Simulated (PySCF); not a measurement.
# The cost of calculations on TlH2OI3

TlH2OI3 has 7 atoms, and is taken here as neutral and with spin multiplicity 1. A run at the M06-L level (128 basis functions) finished in 13 s in PySCF, on 2 threads of an Arm Neoverse V2, building on an earlier run.

Neighbour distances: Tl–I 2.73 to 2.76 Å, Tl–O 2.52 Å, O–H 0.97 Å. Single points with forces, computed with PySCF 2.14.0. Settings: Tl def2-SVP with ECP60, I def2-SVP with ECP28, O def2-SVP, H def2-SVP (128 functions); density fitting; started from an earlier run. Each one ran with 2 threads of an Arm Neoverse V2.

| Method | Energy (hartree) | HOMO–LUMO gap (eV) | Dipole (D) | Wall time |
| --- | --- | --- | --- | --- |
| BP86 | −1142.67089 | 2.13 | 3.65 | 10 s |
| M06-L | −1142.72759 | 2.52 | 3.56 | 13 s |

No ratio is drawn from the two times, because of a start from an earlier run.

The M06-L run was launched with `OMP_NUM_THREADS=2 python run.py`.

Each time is the wall time of a single run on a shared host, where other jobs can slow it. The results hold for the settings shown, and need not be converged.
